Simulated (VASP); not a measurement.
How long does r²SCAN take for Li4B2SnO6?

The system is a periodic cell of composition Li4B2SnO6. A run at the r²SCAN level (26 atoms, 3×3×6 k mesh) needed 6.9 min in VASP, on one NVIDIA H100 GPU and 4 MPI ranks on an AMD EPYC 7R13 (Zen 3). Every run below took under ten minutes.

Cell: 26 atoms, space group Pnnm, edges of 8.502, 9.463 and 3.555 Å, angles of 90°, 11.00 Å³ per atom. Single points with forces, stress and field gradients, computed with VASP 6.6.1. Settings: a 3×3×6 k mesh; no spin polarisation. Each one ran with one NVIDIA H100 GPU and 4 MPI ranks on an AMD EPYC 7R13 (Zen 3).

Method  Basis                            Gap (eV)  Pressure (GPa)  Largest force (eV/Å)  Wall time  Notes
PBE     PAW (B, Li_sv, O, Sn_d), 650 eV  2.54      −0.7            0.156                 3.8 min    symmetry off
r²SCAN  PAW (B, Li_sv, O, Sn_d), 720 eV  2.76      −3.7            0.368                 6.9 min

No ratio is drawn from the two times, since the runs differ in settings. The time of r²SCAN includes a first step with PBE, which took 2.0 min. A busy host probably lengthened the run of PBE.

Each step of the r²SCAN run was launched with:
    mpirun -np 4 vasp_std > vasp.out

Each time is the wall time of a single run on a shared host, where other jobs can slow it. Other jobs may have used the GPU too. Gaps are read on the k mesh, which can miss the band edges. Results belong to these settings; their convergence is not shown here.
